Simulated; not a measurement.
# AlPO4 at 2 levels of theory: results, times and hardware

The system is a crystal of composition AlPO4. A run at the r²SCAN level (12 atoms, 6×6×4 k mesh) finished in 36 s, on 2 threads of an Intel Xeon Platinum 8259CL (Cascade Lake). Every run below took under a minute.

Cell: 12 atoms, space group C222_1, edges of 5.009, 5.009 and 6.999 Å, angles of 90°, 14.63 Å³ per atom. Single point with forces, stress and populations, computed with an electronic-structure code. Settings: plane waves to 500 eV with PAW; a 6×6×4 k mesh; no spin polarisation. r²SCAN took 36 s on 2 threads of an Intel Xeon Platinum 8259CL (Cascade Lake). Result: gap 6.11 eV, pressure 9.2 GPa, largest force 6.549 eV/Å.

The forces show that the atoms are well away from equilibrium.

Another cell: 12 atoms, space group C222_1, edges of 5.022, 5.022 and 7.017 Å, angles of 90°, 14.75 Å³ per atom. Single point with forces, stress and populations, computed with an electronic-structure code. Settings: plane waves to 420 eV with PAW; a 6×6×4 k mesh; no spin polarisation. LDA took 20 s on 2 threads of an Intel Xeon Platinum 8259CL (Cascade Lake). Result: gap 5.22 eV, pressure 5.8 GPa, largest force 6.238 eV/Å.

The forces show that the atoms are well away from equilibrium.

The r²SCAN run was launched with `dft run input.yaml --threads 2 --pin off --max-ram 3584MiB --backend cpu --events-out ev --progress --plain --runs-dir out`.

Times are wall-clock times, each measured once on a host shared with other jobs, which makes it rough. The times of the program are those of a development build of December 2026. Gaps are read on the k mesh, which can miss the band edges. The results hold for the settings shown, and need not be converged.
